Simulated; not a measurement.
# Timings for C3HMgN: PBE, MP2 and more

C3HMgN (SMILES N#CC#[C][MgH]) has 6 atoms, and is taken here as neutral and with spin multiplicity 1. A geometry optimisation at the MP2/def2-TZVPP level (170 basis functions) finished in 37 s, on 2 threads of an AMD EPYC 7R43 (Zen 3). Every run below took under a minute.

Neighbour distances at the start: Mg–C 2.06 Å, C–N 1.18 Å, C–C 1.24 to 1.37 Å, Mg–H 1.69 Å. Geometry optimisations, computed with an electronic-structure code.

| Method | Basis | Energy (hartree) | Dipole (D) | Wall time | Hardware | Notes |
| --- | --- | --- | --- | --- | --- | --- |
| PBE-D4 | def2-SVP (79 functions) | −369.13773 | 4.27 | 3.1 s | 2 threads, AMD EPYC 7R43 (Zen 3) |  |
| r²SCAN-D4 | def2-TZVPP (170 functions) | −369.59983 | 4.47 | 11 s | 4 threads, Arm Neoverse V2 |  |
| HF | 6-31G* (81 functions) | −368.15784 | 4.60 | 4.4 s | 2 threads, AMD EPYC 7R43 (Zen 3) |  |
| B3LYP-D4 | def2-TZVPP (170 functions) | −369.75830 | 4.59 | 6.9 s | 4 threads, Arm Neoverse V2 |  |
| PBE0-D4 | def2-TZVPP (170 functions) | −369.41103 | 4.56 | 12 s | 2 threads, AMD EPYC 7R43 (Zen 3) |  |
| B2PLYP | def2-TZVPP (170 functions) | −369.53109 | – | 31 s | 4 threads, Arm Neoverse V2 | 5 frozen orbitals |

No ratio to PBE-D4/def2-SVP is drawn for the higher levels, since the runs differ in hardware or settings.

Neighbour distances at the start: Mg–C 2.04 Å, C–N 1.16 Å, C–C 1.22 to 1.37 Å, Mg–H 1.69 Å. Geometry optimisation, computed with an electronic-structure code. Settings: def2-TZVPP (170 functions). MP2 (5 frozen orbitals) took 37 s on 2 threads of an AMD EPYC 7R43 (Zen 3). Result: energy −369.06178 hartree, correlation energy −0.83582 hartree.

The MP2/def2-TZVPP run was launched with `dft run input.yaml --threads 2 --pin off --max-ram 5120MiB --backend cpu --events-out ev --progress --plain --runs-dir out`.

Times are wall-clock times, each measured once on a shared host, where other jobs can slow it. The times of the program are those of a development build of December 2026. Unless noted, its times include a search for a lower state from other starts. The results hold for the settings shown, and need not be converged.
